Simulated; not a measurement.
# The cost of calculations on SiSbPF

SiSbPF (SMILES [F][Sb]=[P]#[Si-]) has 4 atoms, and is taken here with a charge of −1 and with spin multiplicity 1. A run at the r²SCAN-D4/def2-SVPD level (103 basis functions) finished in 6.6 s, on 1 thread of an AMD EPYC (Zen 3). Every run below took under ten seconds.

Neighbour distances: Sb–P 2.51 Å, Sb–F 2.22 Å, Si–P 2.09 Å. Single points, computed with an electronic-structure code. Each one ran with 1 thread of an AMD EPYC (Zen 3).
- r²SCAN-D4 (def2-SVPD, 103 functions; no search from other starts; core potential): 6.6 s; energy −970.72043 hartree, HOMO–LUMO gap 0.53 eV
- HF (STO-3G, 50 functions): 3.9 s; energy −6971.65797 hartree

No cost ratio is given, since the runs differ in settings. The highest filled level lies above zero in at least one run, where the extra charge is then held only by the finite basis.

The r²SCAN-D4/def2-SVPD run was launched with `dft run input.yaml --threads 1 --pin off --max-ram 2610MiB --events-out events.jsonl --progress --plain --runs-dir runs`.

Each time is the wall time of a single run on a shared host, where other jobs can slow it. The times of the program are those of a development build of December 2026. Unless noted, its times include a search for a lower state from other starts. The results hold for the settings shown, and need not be converged.
